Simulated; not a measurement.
What PBE0 and RPA@HF cost for C3H11BO

C3H11BO (SMILES C[OH+][BH-](C)C) has 16 atoms, and is taken here as neutral and with spin multiplicity 3, which need not be its ground state. A run at the RPA@HF/def2-mTZVP level (133 basis functions) needed 4.3 s, on 4 threads of an AMD EPYC 7B13 (Zen 3). Every run below took under a minute.

Neighbour distances include: C–O 1.42 Å, B–O 1.71 Å, B–C 1.60 to 1.61 Å, O–H 0.97 Å. Single point, run with an electronic-structure code. Settings: def2-SVPD (191 functions); unrestricted. PBE0 took 31 s on 2 threads of an Arm Neoverse V2. Result: energy −220.34561 hartree.

Another geometry was used too. Neighbour distances include: C–O 1.38 Å, B–O 1.74 Å, B–C 1.65 to 1.72 Å, O–H 0.90 Å. The geometry need not be a minimum. Single point, computed with an electronic-structure code. Settings: def2-mTZVP (133 functions); unrestricted. RPA@HF (5 frozen orbitals) took 4.3 s on 4 threads of an AMD EPYC 7B13 (Zen 3). Result: energy −220.09568 hartree, correlation energy −0.82465 hartree.

The RPA@HF/def2-mTZVP run was launched with:
    dft run in.yaml --threads 4 --pin off --events-out ev --progress --plain --max-ram 10444MiB

Each time is the wall time of a single run on a host shared with other jobs, which makes it rough. The times of the program are those of a development build of December 2026. Unless noted, its times include a search for a lower state from other starts. Results belong to these settings; their convergence is not shown here.
